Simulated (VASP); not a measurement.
# The cost of calculations on B3Si3C3P3

The system is an interface cell of composition B3Si3C3P3. A run at the HSE06 level (12 atoms, 4×3×1 k mesh) needed 4.9 min in VASP, with 1 MPI rank on an Intel Xeon (Emerald Rapids). Every run below took under ten minutes.

Cell: 12 atoms, edges of 3.081, 4.357 and 9.555 Å, angles of 90°. Single points with forces and stress, computed with VASP 6.6.1. Settings: no spin polarisation. Each one ran with 1 MPI rank on an Intel Xeon (Emerald Rapids).

| Method | Basis | k mesh | Gap (eV) | Largest force (eV/Å) | Wall time | Notes |
| --- | --- | --- | --- | --- | --- | --- |
| PBEsol | PAW (B, C, P, Si), 520 eV | 6×4×2 | 0.20 | 0.020 | 60 s |  |
| r²SCAN | PAW (B, C, P, Si), 580 eV | 4×3×1 | 0.61 | 0.255 | 76 s |  |
| HSE06 | PAW (B, C, P, Si), 520 eV | 4×3×1 | 1.15 | 0.169 | 4.9 min | PRECFOCK = Fast |

No ratio to PBEsol is drawn for r²SCAN or HSE06, since the runs differ in settings. The times of r²SCAN and HSE06 include a first step with PBE, which took 22 s and 17 s.

Each step of the HSE06 run was launched with `mpirun -np 1 vasp_std > vasp.out`.

Each time is the wall time of a single run on a host shared with other jobs, which makes it rough. Gaps lie between the cell's highest filled and lowest empty level on the k mesh. The results hold for the settings shown, and need not be converged.
